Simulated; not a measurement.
CH3BOSi at 6 levels of theory: results, times and hardware

CH3BOSi has 7 atoms, and is taken here as neutral and with spin multiplicity 1. A run at the CCSD(T)/def2-TZVPP level (177 basis functions) took 9.0 s, on 2 threads of an AMD EPYC 9R45 (Zen 5). Every run below took under ten seconds.

Neighbour distances include: Si–C 1.75 Å, B–Si 2.17 Å, B–O 1.36 Å, B–C 1.46 Å. Single points, computed with an electronic-structure code. Settings: def2-TZVPP (177 functions). Each run used 2 threads of an AMD EPYC 9R45 (Zen 5).

Method     Energy (hartree)  Correlation energy (hartree)  HOMO–LUMO gap (eV)  Wall time  Notes
PBE-D4     −429.22012        –                             –                   0.65 s
r²SCAN-D4  −429.42888        –                             –                   1.1 s
B3LYP-D4   −429.56781        –                             –                   0.85 s
PBE0-D4    −429.25189        –                             5.61                0.85 s
ωB97M-V    −429.46731        –                             –                   2.3 s
CCSD(T)    −428.80106        −0.65648                      –                   9.0 s      8 frozen orbitals

At the same numerical settings on the same kind of machine, ωB97M-V took about 2.0 times as long as r²SCAN-D4, and CCSD(T) about 7.8 times. No ratio to r²SCAN-D4 is drawn for B3LYP-D4 or PBE0-D4, because of a very short run.

The CCSD(T) run was launched with:
    dft run in.yaml --threads 2 --pin off --events-out ev --progress --plain --max-ram 4352MiB

Each time is the wall time of a single run on a shared host, where other jobs can slow it. The times of the program are those of a development build of December 2026. Unless noted, its times include a search for a lower state from other starts. The results hold for the settings shown, and need not be converged.
